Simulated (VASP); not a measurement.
LiCd2: results and run times by method

The system is a crystal of composition LiCd2. A run at the HSE06 level (3 atoms, 4×4×2 k mesh) finished in 41 min in VASP, with 1 MPI rank on an AMD EPYC (Zen 3).

Cell: 3 atoms, space group P-3m1, edges of 3.476, 3.476 and 5.743 Å, angles of 90°, 90° and 120°, 20.03 Å³ per atom. Single points with forces and stress, computed with VASP 6.6.1. Settings: no spin polarisation.

Method  Basis                    k mesh   Gap (eV)  Pressure (GPa)  Largest force (eV/Å)  Wall time  Hardware                                                Notes
PBE     PAW (Cd, Li_sv), 520 eV  11×11×6  none      –               1.729                 4.8 min    1 MPI rank, Intel Xeon Platinum 8559C (Emerald Rapids)
HSE06   PAW (Cd, Li_sv), 650 eV  4×4×2    none      7.7             1.867                 41 min     1 MPI rank, AMD EPYC (Zen 3)                            also fields on a grid

No ratio is drawn from the two times, since the runs differ in hardware and settings. The forces show that the atoms are well away from equilibrium. The time of HSE06 includes a first step with PBE, which took 22 s.

Each step of the HSE06 run was launched with:
    mpirun -np 1 vasp_std > vasp.out

Times are wall-clock times, each measured once on a host shared with other jobs, which makes it rough. The 4×4×2 mesh is coarse, and a denser one would cost more. Results belong to these settings; their convergence is not shown here.
